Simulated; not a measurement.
# The cost of calculations on C6H7FN

C6H7FN (SMILES FCc1cccc[nH+]1) has 15 atoms, and is taken here with a charge of +1 and with spin multiplicity 1. A run at the CCSD(T)/def2-SVP level (147 basis functions) took 40 s, on 4 threads of an Arm Neoverse V1.

Neighbour distances include: C–F 1.37 Å, C–N 1.35 Å, C–C 1.38 to 1.51 Å, N–H 1.03 Å. Single points, run with an electronic-structure code. Each run used 4 threads of an Arm Neoverse V1.
- MP2 (def2-TZVPP, 346 functions; 8 frozen orbitals): 13 s; energy −386.48569 hartree, correlation energy −1.38158 hartree
- CCSD(T) (def2-SVP, 147 functions; 8 frozen orbitals): 40 s; energy −385.87604 hartree, correlation energy −1.21108 hartree

No ratio is drawn from the two times, since the runs differ in settings.

Another geometry was used too. Neighbour distances include: C–F 1.36 Å, C–N 1.34 Å, C–C 1.38 to 1.50 Å, N–H 1.02 Å. Single point, computed with an electronic-structure code. Settings: def2-SVP (147 functions); no search from other starts. r²SCAN-D4 took 2.0 s on 4 threads of an Arm Neoverse V1. Result: energy −386.70786 hartree.

The CCSD(T)/def2-SVP run was launched with `dft run input.yaml --threads 4 --pin off --max-ram 7830MiB --events-out events.jsonl --progress --plain --runs-dir runs`.

Times are wall-clock times, each measured once on a shared host, where other jobs can slow it. The times of the program are those of a development build of December 2026. Unless noted, its times include a search for a lower state from other starts. The results hold for the settings shown, and need not be converged.
